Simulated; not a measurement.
# CH3NSn: results and run times by method

CH3NSn has 6 atoms, and is taken here with a charge of +1 and with spin multiplicity 2. A run at the CCSD(T)/def2-TZVPP level (154 basis functions) took 2.0 min, on 2 threads of an Arm Neoverse V1. Every run below took under five minutes.

Neighbour distances: C–N 1.15 Å, Sn–H 1.76 Å, C–H 1.07 Å. No bond of normal length joins CHN and SnH2, which come within 2.80 Å. Single points, computed with an electronic-structure code. Settings: unrestricted; core potential. Each run used 2 threads of an Arm Neoverse V1.

| Method | Basis | Energy (hartree) | Correlation energy (hartree) | Wall time | Notes |
| --- | --- | --- | --- | --- | --- |
| PBE-D4 | def2-TZVPP (154 functions) | −308.50094 | – | 2.9 s |  |
| r²SCAN-D4 | def2-TZVPP (154 functions) | −308.64089 | – | 6.0 s |  |
| B3LYP-D4 | def2-TZVPP (154 functions) | −308.70093 | – | 3.4 s |  |
| PBE0-D4 | def2-TZVPP (154 functions) | −308.50723 | – | 3.4 s |  |
| ωB97M-V | def2-TZVPP (154 functions) | −308.53182 | – | 12 s |  |
| B2PLYP | def2-TZVPP (154 functions) | −308.33387 | – | 8.5 s | 6 frozen orbitals |
| MP2 | def2-QZVPP (286 functions) | −307.98174 | −0.86246 | 32 s | 6 frozen orbitals |
| CCSD(T) | def2-TZVPP (154 functions) | −307.78393 | −0.67053 | 2.0 min | 6 frozen orbitals |

No ratio to PBE-D4/def2-TZVPP is drawn for the higher levels, because of different settings or searches for a lower state.

The CCSD(T)/def2-TZVPP run was launched with `dft run in.yaml --threads 2 --pin off --events-out ev --progress --plain --max-ram 4352MiB`.

Times are wall-clock times, each measured once on a shared host, where other jobs can slow it. The program was a development build of December 2026, and later builds may differ in speed. Unless noted, its times include a search for a lower state from other starts. Results belong to these settings; their convergence is not shown here.
